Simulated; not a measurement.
# What PBE and HSE06 cost for MgZnO2

The system is a crystal of composition MgZnO2. A run at the HSE06 level (4 atoms, 6×6×6 k mesh) took 1.9 min, on 2 threads of an Arm Neoverse V2. Every run below took under five minutes.

Cell: 4 atoms, space group R3m, edges of 5.558 Å, angles of 33.8°, 11.81 Å³ per atom. Single points with forces and stress, computed with an electronic-structure code. Settings: no spin polarisation.

| Method | Basis | k mesh | Gap (eV) | Pressure (GPa) | Largest force (eV/Å) | Wall time | Hardware | Notes |
| --- | --- | --- | --- | --- | --- | --- | --- | --- |
| PBE | PAW, 420 eV | 10×10×10 | 1.72 | 4.9 | 0.100 | 7.8 s | 2 threads, Arm Neoverse V2 | also bands on a path |
| r²SCAN | PAW, 500 eV | 6×6×6 | 2.22 | 0.0 | 0.001 | 3.4 s | 4 threads, Arm Neoverse V1 |  |
| HSE06 | PAW, 420 eV | 6×6×6 | 3.41 | 0.8 | 0.043 | 1.9 min | 2 threads, Arm Neoverse V2 | also bands on a path |
| PBE0 | PAW, 420 eV | 6×6×6 | 4.11 | 0.7 | 0.035 | 1.8 min | 2 threads, Arm Neoverse V2 | also bands on a path |

No ratio to PBE is drawn for r²SCAN, HSE06 or PBE0, since the runs differ in hardware or settings.

Starting cell: 4 atoms, space group R3m, edges of 5.624 Å, angles of 33.8°, 12.25 Å³ per atom. Relaxation of cell and atoms, computed with an electronic-structure code. Settings: plane waves to 500 eV with PAW; an 8×8×8 k mesh; no spin polarisation. r²SCAN took 35 s on 2 threads of an Arm Neoverse V2. Result: relaxed volume 11.81 Å³/atom, gap 2.22 eV.

The HSE06 run was launched with `dft run input.yaml --threads 2 --pin off --max-ram 2211MiB --backend cpu --events-out ev --progress --plain --runs-dir out`.

Each time is the wall time of a single run on a shared host, where other jobs can slow it. The times of the program are those of a development build of December 2026. Gaps are read on the k mesh, which can miss the band edges. The results hold for the settings shown, and need not be converged.
